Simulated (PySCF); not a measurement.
How long does B3LYP take for C2O4Pr?

C2O4Pr has 7 atoms, and is taken here with a charge of +2 and with spin multiplicity 1. A run at the B3LYP level (114 basis functions) finished in 8.3 s in PySCF, on 2 threads of an Arm Neoverse V1, building on an earlier run.

Neighbour distances: Pr–O 1.95 Å, Pr–C 3.02 Å, C–O 1.15 to 1.46 Å, C–C 1.57 Å. Single points with forces, computed with PySCF 2.14.0. Settings: Pr lcecp-2-SVP with ECP47, O def2-SVP, C def2-SVP (114 functions); density fitting; one f electron in the core, outside the multiplicity; started from an earlier run. Each run used 2 threads of an Arm Neoverse V1.

Method  Energy (hartree)  HOMO–LUMO gap (eV)  Wall time
BP86    −415.51885        2.45                9.5 s
B3LYP   −415.42526        3.78                8.3 s

No ratio is drawn from the two times, because of a start from an earlier run.

The B3LYP run was launched with:
    OMP_NUM_THREADS=2 python run.py

Times are wall-clock times, each measured once on a host shared with other jobs, which makes it rough. Results belong to these settings; their convergence is not shown here.
